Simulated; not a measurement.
# How long does r²SCAN take for C5H3BF4?

C5H3BF4 (SMILES FC1=CC(C(F)(F)F)=CB1) has 13 atoms, and is taken here as neutral and with spin multiplicity 1. A run at the r²SCAN-D4/def2-SVP level (155 basis functions) finished in 4.2 s, on 2 threads of an Arm Neoverse V1.

Neighbour distances include: C–F 1.34 to 1.35 Å, C–C 1.34 to 1.50 Å, B–C 1.58 Å, C–H 1.08 Å. Single points, computed with an electronic-structure code. Each run used 2 threads of an Arm Neoverse V1.

| Method | Basis | Energy (hartree) | HOMO–LUMO gap (eV) | Wall time | Notes |
| --- | --- | --- | --- | --- | --- |
| r²SCAN-D4 | def2-SVP (155 functions) | −615.73645 | 1.65 | 4.2 s | no search from other starts |
| HF | STO-3G (53 functions) | −605.23718 | – | 0.42 s |  |

No ratio is drawn from the two times, since the runs differ in settings.

The r²SCAN-D4/def2-SVP run was launched with `dft run input.yaml --threads 2 --pin off --max-ram 5220MiB --events-out events.jsonl --progress --plain --runs-dir runs`.

Each time is the wall time of a single run on a shared host, where other jobs can slow it. The times of the program are those of a development build of December 2026. Unless noted, its times include a search for a lower state from other starts. Results belong to these settings; their convergence is not shown here.
